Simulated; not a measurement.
# How long does r²SCAN take for Ga8SbAs7?

The system is a periodic cell of composition Ga8SbAs7. A relaxation of cell and atoms at the r²SCAN level (16 atoms, 4×4×4 k mesh) took 6.0 min, on 8 threads of an Intel Xeon Platinum 8259CL (Cascade Lake). Every run below took under ten minutes.

Starting cell: 16 atoms, space group P1, edges of 6.991, 6.991 and 8.073 Å, angles of 90°, 106.8° and 99.6°, 23.25 Å³ per atom. Relaxations of cell and atoms, computed with an electronic-structure code. Settings: a 4×4×4 k mesh; no spin polarisation.
- PBE (plane waves to 420 eV with PAW (an earlier set)): 63 s on 8 threads of an Intel Xeon 6975P-C (Granite Rapids); relaxed volume 24.49 Å³/atom, no gap
- PBEsol (plane waves to 420 eV with PAW (an earlier set)): 77 s on 8 threads of an Intel Xeon 6975P-C (Granite Rapids); relaxed volume 23.37 Å³/atom, gap 0.20 eV
- r²SCAN (plane waves to 500 eV with PAW (an earlier set)): 6.0 min on 8 threads of an Intel Xeon Platinum 8259CL (Cascade Lake); relaxed volume 23.43 Å³/atom, gap 0.71 eV

No ratio to PBE is drawn for r²SCAN, since the runs differ in hardware and settings.

The r²SCAN run was launched with `dft run input.yaml --threads 8 --pin off --max-ram 22528MiB --backend cpu --events-out ev --progress --plain --runs-dir out`.

Each time is the wall time of a single run on a shared host, where other jobs can slow it. The program was a development build of December 2026, and later builds may differ in speed. Gaps are read on the k mesh, which can miss the band edges. The results hold for the settings shown, and need not be converged.
